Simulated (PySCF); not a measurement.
The cost of calculations on As4H6

As4H6 (SMILES [AsH2][As]([AsH2])[AsH2]) has 10 atoms, and is taken here as neutral and with spin multiplicity 1. An NMR calculation at the PBE0/pcSseg-1 level (194 basis functions) needed 90 s in PySCF, on 1 thread of an Intel Xeon at 2.5 GHz. Every run below took under five minutes.

Neighbour distances: As–As 2.43 to 2.46 Å, As–H 1.52 Å. NMR calculations, run with PySCF 2.14.0 (with in-house routines). Settings: density fitting. Each one ran with 1 thread of an Intel Xeon at 2.5 GHz.

Method   Basis                        Mean H shielding (ppm)  HOMO–LUMO gap (eV)  Wall time  Notes
PBE0     pcSseg-1 (194 functions)     28.48                   5.55                90 s       also field gradients
ωB97X-D  aug-cc-pVDZ (198 functions)  28.63                   8.48                2.4 min    continuum solvent, cyclohexane

No ratio is drawn from the two times, since the runs differ in settings.

Each time is the wall time of a single run on a shared host, where other jobs can slow it. Results belong to these settings; their convergence is not shown here.
